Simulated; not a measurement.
# How long does HSE06 take for Si8NO16?

The system is a supercell of composition Si8NO16 with a charge of +1 per cell. A run at the HSE06 level (25 atoms, 1×1×1 shifted k mesh) took 22 s, on 8 threads of an Arm Neoverse V2, building on an earlier run. Every run below took under a minute.

Cell: 25 atoms, edges of 8.726, 8.726 and 7.186 Å, angles of 65.7°, 65.7° and 48.6°, 14.65 Å³ per atom. Single points with forces, computed with an electronic-structure code. Settings: a 1×1×1 shifted k mesh; spin-polarised; total moment held. Hardware for each run: 8 threads of an Arm Neoverse V2.
- PBE (plane waves to 550 eV with PAW (an earlier set)): 3.5 s; gap 2.03 eV, largest force 0.007 eV/Å, net moment 2.00 μB
- r²SCAN (plane waves to 500 eV with PAW (an earlier set)): 5.4 s; gap 3.29 eV, largest force 0.370 eV/Å, net moment 2.00 μB
- HSE06 (plane waves to 420 eV with PAW (an earlier set); started from an earlier run; also populations, field gradients and analysis of states): 22 s; gap 4.75 eV, largest force 0.704 eV/Å, net moment 2.00 μB

No ratio to PBE is drawn for r²SCAN or HSE06, since the runs differ in settings.

The HSE06 run was launched with `dft run input.yaml --threads 8 --pin off --max-ram 19783MiB --backend cpu --events-out ev --progress --plain --runs-dir out`.

Each time is the wall time of a single run on a host shared with other jobs, which makes it rough. The times of the program are those of a development build of December 2026. With spin, its times can include a search for a lower state. Gaps lie between the cell's highest filled and lowest empty level on the k mesh. The 1×1×1 mesh is coarse, and a denser one would cost more. The results hold for the settings shown, and need not be converged.
